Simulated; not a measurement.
# How long does B3LYP take for GeNH4O?

GeNH4O (SMILES [NH2][GeH2][O-]) has 7 atoms, and is taken here with a charge of −1 and with spin multiplicity 1. A geometry optimisation at the B3LYP-D4/def2-SVP level (80 basis functions) needed 34 s, on 1 thread of an Intel Xeon 6975P-C (Granite Rapids). Every run below took under five minutes.

Neighbour distances at the start: Ge–O 1.61 Å, Ge–N 1.89 Å, Ge–H 1.56 to 1.60 Å, N–H 1.01 Å. Geometry optimisations, computed with an electronic-structure code.

| Method | Basis | Energy (hartree) | Wall time | Hardware |
| --- | --- | --- | --- | --- |
| HF | def2-SVPD (113 functions) | −2206.65939 | 76 s | 2 threads, Intel Xeon Platinum 8259CL (Cascade Lake) |
| B3LYP-D4 | def2-SVP (80 functions) | −2209.09491 | 34 s | 1 thread, Intel Xeon 6975P-C (Granite Rapids) |

No cost ratio is given, since the runs differ in hardware and settings.

The B3LYP-D4/def2-SVP run was launched with `dft run input.yaml --threads 1 --pin off --max-ram 2048MiB --backend cpu --events-out ev --progress --plain --runs-dir out`.

Times are wall-clock times, each measured once on a shared host, where other jobs can slow it. The program was a development build of December 2026, and later builds may differ in speed. Unless noted, its times include a search for a lower state from other starts. The results hold for the settings shown, and need not be converged.
